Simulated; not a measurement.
# Al10Sb9Cl3: results and run times by method

Al10Sb9Cl3 has 22 atoms, and is taken here with a charge of −1 and with spin multiplicity 2. A run at the PBE0-D4/def2-SVP level (468 basis functions) finished in 18 s, on one NVIDIA H100 GPU and 2 threads of an AMD EPYC 7R13 (Zen 3), building on an earlier run.

Neighbour distances: Sb–Sb 2.90 to 2.95 Å, Al–Sb 2.63 to 3.13 Å, Al–Cl 2.16 to 2.17 Å, Al–Al 2.50 to 2.89 Å. Single points, computed with an electronic-structure code. Settings: def2-SVP (468 functions); unrestricted; no search from other starts; density fitting; core potential; started from an earlier run. Each run used one NVIDIA H100 GPU and 2 threads of an AMD EPYC 7R13 (Zen 3).

| Method | Energy (hartree) | Wall time |
| --- | --- | --- |
| PBE-D4 | −5965.21886 | 13 s |
| PBE0-D4 | −5965.64813 | 18 s |

No ratio is drawn from the two times, because of a start from an earlier run.

The PBE0-D4 run was launched with `dft run in.yaml --threads 2 --pin off --events-out ev --progress --plain --max-ram 32768MiB --backend cuda --devices 0, --max-vram 18GiB`.

Each time is the wall time of a single run on a host shared with other jobs, which makes it rough. Other jobs may have used the GPU too. The times of the program are those of a development build of December 2026. Results belong to these settings; their convergence is not shown here.
